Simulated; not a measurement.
# CuN2H6: results and run times by method

CuN2H6 has 9 atoms, and is taken here with a charge of +1 and with spin multiplicity 1. A run at the CCSD(T)/def2-TZVPP level (210 basis functions) needed 1.7 min, on 2 threads of an Intel Xeon Platinum 8259CL (Cascade Lake), building on an earlier run.

Neighbour distances: Cu–N 1.92 Å, N–H 1.02 Å. Single points, run with an electronic-structure code. Settings: no search from other starts. Each one ran with 2 threads of an Intel Xeon Platinum 8259CL (Cascade Lake).

| Method | Basis | Energy (hartree) | Correlation energy (hartree) | HOMO–LUMO gap (eV) | Wall time | Notes |
| --- | --- | --- | --- | --- | --- | --- |
| PBE-D4 | def2-TZVP (143 functions) | −1753.16922 | – | 4.61 | 2.8 s | started from an earlier run |
| revPBE-D4 | def2-TZVP (143 functions) | −1753.42720 | – | 4.56 | 2.8 s | started from an earlier run |
| B97M-V | def2-TZVP (143 functions) | −1753.18669 | – | 4.79 | 9.0 s | started from an earlier run |
| r²SCAN-D4 | def2-TZVP (143 functions) | −1753.47171 | – | 5.10 | 4.2 s | started from an earlier run |
| HF | 6-31G (57 functions) | −1750.86179 | – | 12.70 | 0.95 s |  |
| LC-ωPBE | def2-TZVP (143 functions) | −1753.28290 | – | 11.84 | 3.5 s | started from an earlier run |
| PBE0-D4 | def2-TZVP (143 functions) | −1753.17546 | – | 7.00 | 3.7 s | started from an earlier run |
| r²SCANh-D4 | def2-TZVP (143 functions) | −1753.44385 | – | 6.02 | 5.5 s | started from an earlier run |
| B2PLYP | def2-TZVP (143 functions) | −1753.15423 | – | – | 6.5 s | 11 frozen orbitals; started from an earlier run |
| MP2 | def2-TZVP (143 functions) | −1752.13222 | −0.88471 | – | 3.0 s | 11 frozen orbitals; started from an earlier run |
| RPA@PBE | def2-TZVP (143 functions) | −1752.43130 | −1.24215 | – | 5.5 s | 11 frozen orbitals; started from an earlier run |
| CCSD(T) | def2-TZVPP (210 functions) | −1752.21824 | −0.96493 | – | 1.7 min | 11 frozen orbitals; started from an earlier run |

No ratio to PBE-D4/def2-TZVP is drawn for the higher levels, because of different settings or a start from an earlier run.

Neighbour distances at the start: Cu–N 1.92 Å, N–H 1.03 Å. Geometry optimisations, run with an electronic-structure code. Settings: def2-TZVP (143 functions).

| Method | Energy (hartree) | Correlation energy (hartree) | Wall time | Hardware |
| --- | --- | --- | --- | --- |
| PBE0-D4 | −1753.17546 | – | 31 s | 1 thread, Arm Neoverse V2 |
| MP2 | −1752.39728 | −1.15396 | 92 s | 1 thread, Arm Neoverse N1 |

No ratio is drawn from the two times, since the runs differ in hardware.

The CCSD(T)/def2-TZVPP run was launched with `dft run in.yaml --threads 2 --pin off --events-out ev --progress --plain --max-ram 4352MiB`.

Each time is the wall time of a single run on a shared host, where other jobs can slow it. The program was a development build of December 2026, and later builds may differ in speed. Unless noted, its times include a search for a lower state from other starts. Results belong to these settings; their convergence is not shown here.
